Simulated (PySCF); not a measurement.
# Timings for C7H6N2: KT3, PBE0 and more

C7H6N2 (SMILES c1ccn2ccnc2c1) has 15 atoms, and is taken here as neutral and with spin multiplicity 1. An NMR calculation at the PBE0/pcSseg-2 level (408 basis functions) finished in 41 s in PySCF, on 2 threads of an AMD EPYC 9R45 (Zen 5). Every run below took under a minute.

Neighbour distances: C–N 1.32 to 1.40 Å, C–C 1.36 to 1.42 Å, C–H 1.08 Å. NMR calculations, run with PySCF 2.14.0 (with in-house routines). Settings: pcSseg-2 (408 functions); density fitting. Hardware for each run: 2 threads of an AMD EPYC 9R45 (Zen 5).

| Method | Mean C shielding (ppm) | Mean H shielding (ppm) | HOMO–LUMO gap (eV) | Wall time | Notes |
| --- | --- | --- | --- | --- | --- |
| KT3 | 61.3 | 24.10 | 3.41 | 46 s |  |
| B97-2 | 54.9 | 23.96 | 4.85 | 31 s |  |
| PBE0 | 52.9 | 23.78 | 5.11 | 41 s | also field gradients and fields on a grid |
| ωB97X-D | 51.2 | 23.89 | 8.49 | 44 s |  |

On like hardware and at like settings, ωB97X-D took about as long as KT3. No ratio to KT3 is drawn for PBE0, since the runs differ in settings.

Times are wall-clock times, each measured once on a host shared with other jobs, which makes it rough. Results belong to these settings; their convergence is not shown here.
